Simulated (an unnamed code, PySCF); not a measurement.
C3H8F3NSi at 3 levels of theory: results, times and hardware

C3H8F3NSi (SMILES CN([SiH3])CC(F)(F)F) has 16 atoms, and is taken here as neutral and with spin multiplicity 1. An NMR calculation at the PBE0/pcSseg-1 level (183 basis functions) needed 21 s in PySCF, on 1 thread of an Arm Neoverse V2.

Neighbour distances include: Si–N 1.75 Å, C–F 1.34 Å, C–N 1.43 to 1.45 Å, C–C 1.52 Å. NMR calculations, run with PySCF 2.14.0 (with in-house routines). Settings: pcSseg-1 (183 functions); density fitting. Each one ran with 1 thread of an Arm Neoverse V2.

Method  Mean C shielding (ppm)  Mean H shielding (ppm)  HOMO–LUMO gap (eV)  Wall time  Notes
KT3     106.5                   27.83                   5.35                29 s
PBE0    107.8                   27.77                   7.43                21 s       also field gradients

No ratio is drawn from the two times, since the runs differ in settings.

Another geometry was used too. Neighbour distances include: Si–N 1.73 Å, C–F 1.34 to 1.35 Å, C–N 1.43 to 1.45 Å, C–C 1.51 Å. Single point, run with the unnamed code. Settings: def2-SVP (156 functions); no search from other starts; r²SCAN-D4 on 4 threads of an Arm Neoverse V1. Result: energy −762.21437 hartree.

The r²SCAN-D4/def2-SVP run was launched with:
    dft run input.yaml --threads 4 --pin off --max-ram 7830MiB --events-out events.jsonl --progress --plain --runs-dir runs

Times are wall-clock times, each measured once on a shared host, where other jobs can slow it. The unnamed code was a development build of December 2026. Results belong to these settings; their convergence is not shown here.
